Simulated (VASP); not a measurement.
# How long does HSE06 take for Mg10Zn2O12?

The system is an interface cell of composition Mg10Zn2O12. A run at the HSE06 level (24 atoms, 3×4×1 k mesh) took 21 min in VASP, on one NVIDIA H100 GPU and 4 MPI ranks on an AMD EPYC 7R13 (Zen 3).

Cell: 24 atoms, edges of 5.331, 3.302 and 16.630 Å, angles of 90°. Single points with forces and stress, computed with VASP 6.6.1. Settings: plane waves to 520 eV with PAW (Mg, O, Zn); no spin polarisation.

| Method | k mesh | Gap (eV) | Largest force (eV/Å) | Wall time | Hardware | Notes |
| --- | --- | --- | --- | --- | --- | --- |
| PBEsol | 4×6×1 | 2.18 | 0.067 | 14 min | 1 MPI rank, virtual AMD Turin | also fields on a grid |
| HSE06 | 3×4×1 | 3.93 | 0.214 | 21 min | 1 × NVIDIA H100 + 4 MPI ranks, AMD EPYC 7R13 (Zen 3) | PRECFOCK = Fast |

No ratio is drawn from the two times, since the runs differ in hardware and settings. The time of HSE06 includes a first step with PBE, which took 87 s. A busy host probably lengthened the runs of PBEsol and HSE06.

Each step of the HSE06 run was launched with `mpirun -np 4 vasp_std > vasp.out`.

Times are wall-clock times, each measured once on a shared host, where other jobs can slow it. Other jobs may have used the GPU too. Gaps lie between the cell's highest filled and lowest empty level on the k mesh. The results hold for the settings shown, and need not be converged.
